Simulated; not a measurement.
# How long does r²SCAN take for Ta2In?

The system is a crystal of composition Ta2In. A run at the r²SCAN level (6 atoms, 10×10×4 k mesh) finished in 60 s, on 1 thread of an Arm Neoverse V1. Every run below took under five minutes.

Starting cell: 6 atoms, space group P4/nmm, edges of 3.300, 3.300 and 10.300 Å, angles of 90°, 18.69 Å³ per atom. Relaxation of cell and atoms, computed with an electronic-structure code. Settings: plane waves to 420 eV with PAW; a 5×5×2 k mesh; no spin polarisation. PBE took 21 s on 1 thread of an Arm Neoverse V1. Result: relaxed volume 20.07 Å³/atom, no gap.

Another cell: 6 atoms, space group P4/nmm, edges of 3.541, 3.541 and 9.552 Å, angles of 90°, 19.96 Å³ per atom. Single point with forces and stress, computed with an electronic-structure code. Settings: plane waves to 500 eV with PAW; a 10×10×4 k mesh; no spin polarisation. r²SCAN took 60 s on 1 thread of an Arm Neoverse V1. Result: no gap, pressure −2.6 GPa, largest force 0.023 eV/Å.

The r²SCAN run was launched with `dft run input.yaml --threads 1 --pin off --max-ram 2560MiB --backend cpu --events-out ev --progress --plain --runs-dir out`.

Each time is the wall time of a single run on a shared host, where other jobs can slow it. The times of the program are those of a development build of December 2026. Results belong to these settings; their convergence is not shown here.
